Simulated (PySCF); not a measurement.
# How long does B3LYP take for C2H7AsBP?

C2H7AsBP has 12 atoms, and is taken here as neutral and with spin multiplicity 1. An NMR calculation at the B3LYP/pcSseg-1 level (151 basis functions) finished in 14 s in PySCF, on 1 thread of an Arm Neoverse V1. Every run below took under a minute.

Neighbour distances include: B–P 1.88 Å, C–C 1.22 Å, B–C 1.51 Å, As–H 1.52 to 1.53 Å. No bond of normal length joins C2H4BP and AsH3, which come within 2.96 Å. NMR calculations, run with PySCF 2.14.0 (with in-house routines). Settings: pcSseg-1 (151 functions); density fitting. Each one ran with 1 thread of an Arm Neoverse V1.

| Method | Mean C shielding (ppm) | Mean H shielding (ppm) | HOMO–LUMO gap (eV) | Wall time |
| --- | --- | --- | --- | --- |
| LDA | 48.6 | 26.65 | 3.04 | 17 s |
| PBE | 56.6 | 27.19 | 3.13 | 20 s |
| B3LYP | 59.3 | 27.52 | 4.66 | 14 s |
| CAM-B3LYP | 62.2 | 27.44 | 7.36 | 23 s |
| PBE0 | 63.2 | 27.28 | 5.03 | 15 s |

At the same numerical settings on the same kind of machine, B3LYP took about 0.71 times as long as PBE. A ratio under one can come from fewer iterations or a quieter host. No ratio to PBE is drawn for CAM-B3LYP or PBE0, because of possibly different loads on the hosts.

Times are wall-clock times, each measured once on a host shared with other jobs, which makes it rough. Results belong to these settings; their convergence is not shown here.
